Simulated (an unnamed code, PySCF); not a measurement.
C4H10B2 at 5 levels of theory: results, times and hardware

C4H10B2 (SMILES BC1BCCC1) has 16 atoms, and is taken here as neutral and with spin multiplicity 1. A run at the MP2/def2-TZVPP level (326 basis functions) needed 5.4 s in the unnamed code, on 4 threads of an Arm Neoverse V2.

Neighbour distances: C–C 1.53 Å, B–C 1.53 to 1.59 Å, C–H 1.10 to 1.12 Å, B–H 1.21 Å. NMR calculations, run with PySCF 2.14.0 (with in-house routines). Settings: density fitting. Each one ran with 1 thread of an Arm Neoverse V1.

Method  Basis                     Mean C shielding (ppm)  Mean H shielding (ppm)  HOMO–LUMO gap (eV)  Notes
KT2     pcSseg-2 (356 functions)  132.9                   27.52                   4.81
PBE0    pcSseg-1 (152 functions)  138.4                   27.69                   7.09                continuum solvent, cyclohexane

Another geometry was used too. Neighbour distances: C–C 1.53 Å, B–C 1.53 to 1.58 Å, C–H 1.10 to 1.12 Å, B–H 1.21 Å. Single points, computed with the unnamed code. Each one ran with 4 threads of an Arm Neoverse V2.

Method   Basis                       Energy (hartree)  Correlation energy (hartree)  Wall time  Notes
MP2      def2-TZVPP (326 functions)  −207.59537        −0.88388                      5.4 s      6 frozen orbitals
CCSD(T)  def2-SVP (134 functions)    −207.31780        −0.82556                      13 s       6 frozen orbitals

No cost ratio is given, since the runs differ in settings.

Another geometry was used too. Neighbour distances: C–C 1.53 to 1.54 Å, B–C 1.55 to 1.59 Å, C–H 1.09 to 1.10 Å, B–H 1.17 Å. Single point, run with the unnamed code. Settings: def2-SVP (134 functions); no search from other starts. r²SCAN-D4 took 1.4 s on 4 threads of an Arm Neoverse V2. Result: energy −207.82271 hartree.

The MP2/def2-TZVPP run was launched with:
    dft run input.yaml --threads 4 --pin off --max-ram 7830MiB --events-out events.jsonl --progress --plain --runs-dir runs

Each time is the wall time of a single run on a host shared with other jobs, which makes it rough. The times of the unnamed code are those of a development build of December 2026. Unless noted, its times include a search for a lower state from other starts. Results belong to these settings; their convergence is not shown here.
